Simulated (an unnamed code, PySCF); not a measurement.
Timings for C5H6NPS: r²SCAN and more

C5H6NPS (SMILES CSc1cncpc1) has 14 atoms, and is taken here as neutral and with spin multiplicity 1.

Neighbour distances include: C–S 1.76 to 1.82 Å, C–P 1.74 Å, C–N 1.31 Å, C–C 1.38 to 1.40 Å. Single points, computed with the unnamed code. Each one ran with 4 threads of an Arm Neoverse V1.

Method     Basis                     Energy (hartree)  Wall time  Notes
r²SCAN-D4  def2-SVP (150 functions)  −987.80695        2.6 s      no search from other starts
HF         STO-3G (54 functions)     −974.31209        0.24 s

No ratio is drawn from the two times, since the runs differ in settings.

Another geometry was used too. Neighbour distances include: C–S 1.76 to 1.80 Å, C–P 1.73 to 1.75 Å, C–N 1.32 to 1.33 Å, C–C 1.40 to 1.41 Å. NMR calculation, computed with PySCF 2.14.0 (with in-house routines). Settings: pcSseg-1 (180 functions); density fitting; ωB97X-D. Result: mean C shielding 51.3 ppm, mean H shielding 25.61 ppm, HOMO–LUMO gap 8.13 eV.

The r²SCAN-D4/def2-SVP run was launched with:
    dft run input.yaml --threads 4 --pin off --max-ram 7830MiB --events-out events.jsonl --progress --plain --runs-dir runs

Each time is the wall time of a single run on a host shared with other jobs, which makes it rough. The unnamed code was a development build of December 2026, and later builds may differ in speed. Unless noted, its times include a search for a lower state from other starts. The results hold for the settings shown, and need not be converged.
